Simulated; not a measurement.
# The cost of calculations on YRu2Rh4

The system is a crystal of composition YRu2Rh4. A run at the r²SCAN level (7 atoms, 6×6×12 k mesh) needed 49 s, on 1 thread of an Intel Xeon 6975P-C (Granite Rapids). Every run below took under five minutes.

Cell: 7 atoms, space group Cmmm, edges of 6.449, 6.449 and 2.799 Å, angles of 90°, 90° and 98.9°, 16.43 Å³ per atom. Single points with forces and stress, computed with an electronic-structure code. Settings: a 6×6×12 k mesh; no spin polarisation. Each one ran with 1 thread of an Intel Xeon 6975P-C (Granite Rapids).
- PBE (plane waves to 420 eV with PAW; also bands on a path, DOS, Bader charges, populations and fields on a grid): 1.8 min; no gap, pressure 0.0 GPa, largest force 0.001 eV/Å
- r²SCAN (plane waves to 500 eV with PAW): 49 s; no gap, pressure −4.5 GPa, largest force 0.033 eV/Å

No cost ratio is given, since the runs differ in settings.

The r²SCAN run was launched with `dft run input.yaml --threads 1 --pin off --max-ram 2560MiB --backend cpu --events-out ev --progress --plain --runs-dir out`.

Each time is the wall time of a single run on a shared host, where other jobs can slow it. The program was a development build of December 2026, and later builds may differ in speed. The results hold for the settings shown, and need not be converged.
